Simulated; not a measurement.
# What PBE and r²SCAN cost for TaO3

The system is a crystal of composition TaO3. A relaxation of cell and atoms at the r²SCAN level (4 atoms, 6×6×6 k mesh) finished in 5.0 min, on 1 thread of an Intel Xeon Platinum 8175M (Skylake).

Starting cell: 4 atoms, space group I4/mmm, edges of 5.051 Å, angles of 135.6°, 135.6° and 64.7°, 15.58 Å³ per atom. Relaxations of cell and atoms, computed with an electronic-structure code. Further output: populations. Settings: a 6×6×6 k mesh; spin-polarised.

| Method | Basis | Relaxed volume (Å³/atom) | Gap (eV) | Net moment (μB) | Wall time | Hardware |
| --- | --- | --- | --- | --- | --- | --- |
| PBE | PAW, 420 eV | 8.55 | none | 0.99 | 33 s | 1 thread, Intel Xeon 6975P-C (Granite Rapids) |
| r²SCAN | PAW, 500 eV | 8.37 | none | 1.00 | 5.0 min | 1 thread, Intel Xeon Platinum 8175M (Skylake) |

No ratio is drawn from the two times, since the runs differ in hardware and settings.

The r²SCAN run was launched with `dft run input.yaml --threads 1 --pin off --max-ram 3072MiB --backend cpu --events-out ev --progress --plain --runs-dir out`.

Times are wall-clock times, each measured once on a host shared with other jobs, which makes it rough. The program was a development build of December 2026, and later builds may differ in speed. Some runs may not have reached the lowest state. Results belong to these settings; their convergence is not shown here.
